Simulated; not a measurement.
# KSi2H2: results and run times by method

KSi2H2 (SMILES [SiH2]=[Si+][K]) has 5 atoms, and is taken here with a charge of +1 and with spin multiplicity 3, which need not be its ground state. A run at the CCSD(T)/def2-TZVPP level (145 basis functions) needed 68 s, on 1 thread of an Arm Neoverse V2. Every run below took under five minutes.

Neighbour distances: K–Si 3.34 Å, Si–Si 2.27 Å, Si–H 1.49 Å. Single point, run with an electronic-structure code. Settings: def2-TZVPP (145 functions); unrestricted. CCSD(T) (15 frozen orbitals) took 68 s on 1 thread of an Arm Neoverse V2. Result: energy −1178.36970 hartree, correlation energy −0.39766 hartree.

Another geometry was used too. Neighbour distances: K–Si 3.78 Å, Si–Si 2.22 Å, Si–H 1.47 to 1.48 Å. Single point, computed with an electronic-structure code. Settings: def2-SVP (70 functions); unrestricted; no search from other starts. r²SCAN-D4 took 4.8 s on 1 thread of an Arm Neoverse V2. Result: energy −1179.47030 hartree.

The CCSD(T)/def2-TZVPP run was launched with `dft run input.yaml --threads 1 --pin off --max-ram 2610MiB --events-out events.jsonl --progress --plain --runs-dir runs`.

Times are wall-clock times, each measured once on a host shared with other jobs, which makes it rough. The times of the program are those of a development build of December 2026. Unless noted, its times include a search for a lower state from other starts. Results belong to these settings; their convergence is not shown here.
